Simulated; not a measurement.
# CoAl4: results and run times by method

The system is a crystal of composition CoAl4. A run at the r²SCAN level (5 atoms, 14×14×14 k mesh) took 34 s, on 1 thread of an Intel Xeon Platinum 8488C (Sapphire Rapids).

Cell: 5 atoms, space group I4/mmm, edges of 9.639 Å, angles of 163.4°, 163.4° and 23.5°, 14.60 Å³ per atom. Single points with forces and stress, run with an electronic-structure code. Settings: a 14×14×14 k mesh; no spin polarisation. Each run used 1 thread of an Intel Xeon Platinum 8488C (Sapphire Rapids).

| Method | Basis | Gap (eV) | Pressure (GPa) | Largest force (eV/Å) | Wall time | Notes |
| --- | --- | --- | --- | --- | --- | --- |
| PBE | PAW, 420 eV | none | 0.0 | 0.000 | 75 s | started from an earlier run; also bands on a path, DOS, Bader charges and populations |
| r²SCAN | PAW, 500 eV | none | −3.6 | 0.098 | 34 s |  |

No ratio is drawn from the two times, since the runs differ in settings.

The r²SCAN run was launched with `dft run input.yaml --threads 1 --pin off --max-ram 2560MiB --backend cpu --events-out ev --progress --plain --runs-dir out`.

Times are wall-clock times, each measured once on a host shared with other jobs, which makes it rough. The program was a development build of December 2026, and later builds may differ in speed. Results belong to these settings; their convergence is not shown here.
